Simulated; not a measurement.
# How long does HSE06 take for Li63S32?

The system is a supercell of composition Li63S32. A run at the HSE06 level (95 atoms, 1×1×1 shifted k mesh) needed 2.5 min, on one NVIDIA H100 GPU and 4 threads of an AMD EPYC 7R13 (Zen 3). Every run below took under five minutes.

Cell: 95 atoms, edges of 11.314 Å, angles of 90°, 15.24 Å³ per atom. Single point with forces, populations and analysis of states, computed with an electronic-structure code. Settings: plane waves to 420 eV with PAW; a 1×1×1 shifted k mesh; spin-polarised; symmetry off. HSE06 took 2.5 min on one NVIDIA H100 GPU and 4 threads of an AMD EPYC 7R13 (Zen 3). Result: largest force 0.050 eV/Å.

At one k point in this cell, the results of HSE06 may be off.

Starting cell: 95 atoms, edges of 11.314 Å, angles of 90°, 15.24 Å³ per atom. Its atoms' positions may differ from those above. Relaxation of the atoms, run with an electronic-structure code. Further output: populations. Settings: plane waves to 420 eV with PAW; a 1×1×1 shifted k mesh; spin-polarised; symmetry off. PBEsol took 34 s on one NVIDIA H100 GPU and 4 threads of an AMD EPYC 7R13 (Zen 3). Result: no gap, net moment 0.91 μB.

The HSE06 run was launched with `dft run in.yaml --threads 4 --pin off --max-ram 61750MiB --runs-dir r --events-out ev --progress --plain --backend cuda --devices 0, --max-vram 37GiB`.

Each time is the wall time of a single run on a host shared with other jobs, which makes it rough. Other jobs may have used the GPU too. The times of the program are those of a development build of December 2026. With spin, its times can include a search for a lower state. The 1×1×1 mesh is coarse, and a denser one would cost more. Results belong to these settings; their convergence is not shown here.
